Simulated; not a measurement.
# How long does CCSD(T) take for GeSi3H9F?

GeSi3H9F (SMILES F[SiH]([GeH3])[SiH2][SiH3]) has 14 atoms, and is taken here as neutral and with spin multiplicity 1. A run at the CCSD(T)/def2-SVP level (145 basis functions) finished in 65 s, on 2 threads of an Intel Xeon at 2.5 GHz (Skylake/Cascade Lake).

Neighbour distances include: Ge–Si 2.40 Å, Si–Si 2.36 Å, Si–F 1.65 Å, Ge–H 1.54 Å. Single points, run with an electronic-structure code. Each run used 2 threads of an Intel Xeon at 2.5 GHz (Skylake/Cascade Lake).
- MP2 (def2-TZVPP, 331 functions; 25 frozen orbitals): 38 s; energy −3047.86168 hartree, correlation energy −0.88744 hartree
- CCSD(T) (def2-SVP, 145 functions; 25 frozen orbitals): 65 s; energy −3047.07873 hartree, correlation energy −0.81021 hartree

No cost ratio is given, since the runs differ in settings.

Another geometry was used too. Neighbour distances include: Ge–Si 2.34 Å, Si–Si 2.32 Å, Si–F 1.63 Å, Ge–H 1.50 Å. Single point, run with an electronic-structure code. Settings: def2-SVP (145 functions); no search from other starts. r²SCAN-D4 took 5.1 s on 2 threads of an Intel Xeon at 2.5 GHz (Skylake/Cascade Lake). Result: energy −3050.02736 hartree, HOMO–LUMO gap 5.46 eV.

The CCSD(T)/def2-SVP run was launched with `dft run input.yaml --threads 2 --pin off --max-ram 5220MiB --events-out events.jsonl --progress --plain --runs-dir runs`.

Times are wall-clock times, each measured once on a host shared with other jobs, which makes it rough. The times of the program are those of a development build of December 2026. Unless noted, its times include a search for a lower state from other starts. Results belong to these settings; their convergence is not shown here.
